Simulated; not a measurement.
# The cost of calculations on KGaSiHO

KGaSiHO has 5 atoms, and is taken here with a charge of −1 and with spin multiplicity 1. A run at the r²SCAN-D4/def2-SVPD level (120 basis functions) took 5.7 s, on 2 threads of an Arm Neoverse V1. Every run below took under ten seconds.

Neighbour distances include: K–Ga 2.54 Å, Ga–Si 1.50 Å, K–Si 2.52 Å, K–O 2.61 Å. Single points, computed with an electronic-structure code. Each one ran with 2 threads of an Arm Neoverse V1.

| Method | Basis | Energy (hartree) | Wall time | Notes |
| --- | --- | --- | --- | --- |
| r²SCAN-D4 | def2-SVPD (120 functions) | −2888.98915 | 5.7 s | no search from other starts |
| HF | STO-3G (46 functions) | −2853.36178 | 0.93 s |  |

No ratio is drawn from the two times, since the runs differ in settings.

The r²SCAN-D4/def2-SVPD run was launched with `dft run input.yaml --threads 2 --pin off --max-ram 4350MiB --events-out events.jsonl --progress --plain --runs-dir runs`.

Times are wall-clock times, each measured once on a host shared with other jobs, which makes it rough. The program was a development build of December 2026, and later builds may differ in speed. Unless noted, its times include a search for a lower state from other starts. Results belong to these settings; their convergence is not shown here.
